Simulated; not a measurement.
# AlSiH3O: results and run times by method

AlSiH3O (SMILES [AlH][O][SiH2+]) has 6 atoms, and is taken here with a charge of +1 and with spin multiplicity 2. A run at the CCSD(T)/def2-SVP level (65 basis functions) took 8.4 s, on 1 thread of an Intel Xeon at 2.5 GHz (Skylake/Cascade Lake). Every run below took under a minute.

Neighbour distances: Si–O 1.57 Å, Al–O 1.81 Å, Si–H 1.47 Å, Al–H 1.59 Å. Single points, run with an electronic-structure code. Settings: unrestricted. Hardware for each run: 1 thread of an Intel Xeon at 2.5 GHz (Skylake/Cascade Lake).
- PBE0 (def2-TZVPD, 153 functions; also forces): 15 s; energy −608.41841 hartree
- MP2 (def2-TZVPP, 157 functions; 11 frozen orbitals): 14 s; energy −607.68845 hartree, correlation energy −0.38446 hartree
- CCSD(T) (def2-SVP, 65 functions; 11 frozen orbitals): 8.4 s; energy −607.35528 hartree, correlation energy −0.34097 hartree

No ratio to PBE0/def2-TZVPD is drawn for MP2/def2-TZVPP or CCSD(T)/def2-SVP, since the runs differ in settings.

Another geometry was used too. Neighbour distances: Si–O 1.58 Å, Al–O 1.75 Å, Si–H 1.45 Å, Al–H 1.55 Å. Single point, computed with an electronic-structure code. Settings: def2-SVP (65 functions); unrestricted; no search from other starts. r²SCAN-D4 took 5.7 s on 1 thread of an Intel Xeon at 2.5 GHz (Skylake/Cascade Lake). Result: energy −608.36346 hartree.

The CCSD(T)/def2-SVP run was launched with `dft run input.yaml --threads 1 --pin off --max-ram 2610MiB --events-out events.jsonl --progress --plain --runs-dir runs`.

Each time is the wall time of a single run on a shared host, where other jobs can slow it. The program was a development build of December 2026, and later builds may differ in speed. Unless noted, its times include a search for a lower state from other starts. The results hold for the settings shown, and need not be converged.
